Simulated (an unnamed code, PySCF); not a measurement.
# C5H12BP at 4 levels of theory: results, times and hardware

C5H12BP (SMILES CB(C)P1CC1C) has 19 atoms, and is taken here as neutral and with spin multiplicity 1. A run at the CCSD(T)/def2-SVP level (162 basis functions) needed 43 s in the unnamed code, on 4 threads of an Arm Neoverse V1.

Neighbour distances include: C–P 1.85 to 1.87 Å, B–P 1.94 Å, C–C 1.50 to 1.51 Å, B–C 1.57 Å. Single points, computed with the unnamed code. Hardware for each run: 4 threads of an Arm Neoverse V1.

| Method | Basis | Energy (hartree) | Correlation energy (hartree) | Wall time | Notes |
| --- | --- | --- | --- | --- | --- |
| MP2 | def2-TZVPP (396 functions) | −562.94309 | −1.12546 | 12 s | 11 frozen orbitals |
| CCSD(T) | def2-SVP (162 functions) | −562.49980 | −1.03808 | 43 s | 11 frozen orbitals |

No ratio is drawn from the two times, since the runs differ in settings.

Another geometry was used too. Neighbour distances include: C–P 1.87 to 1.88 Å, B–P 1.92 Å, C–C 1.49 to 1.51 Å, B–C 1.58 Å. NMR calculation with field gradients and fields on a grid, run with PySCF 2.14.0 (with in-house routines). Settings: pcSseg-1 (186 functions); density fitting; PBE0. Result: mean C shielding 164.7 ppm, mean H shielding 30.46 ppm, HOMO–LUMO gap 5.44 eV.

Another geometry was used too. Neighbour distances include: C–P 1.85 to 1.86 Å, B–P 1.93 Å, C–C 1.51 Å, B–C 1.57 to 1.58 Å. Single point, run with the unnamed code. Settings: def2-SVP (162 functions); no search from other starts. r²SCAN-D4 took 2.3 s on 4 threads of an Arm Neoverse V1. Result: energy −563.51013 hartree.

The CCSD(T)/def2-SVP run was launched with `dft run input.yaml --threads 4 --pin off --max-ram 7830MiB --events-out events.jsonl --progress --plain --runs-dir runs`.

Times are wall-clock times, each measured once on a host shared with other jobs, which makes it rough. The times of the unnamed code are those of a development build of December 2026. Unless noted, its times include a search for a lower state from other starts. The results hold for the settings shown, and need not be converged.
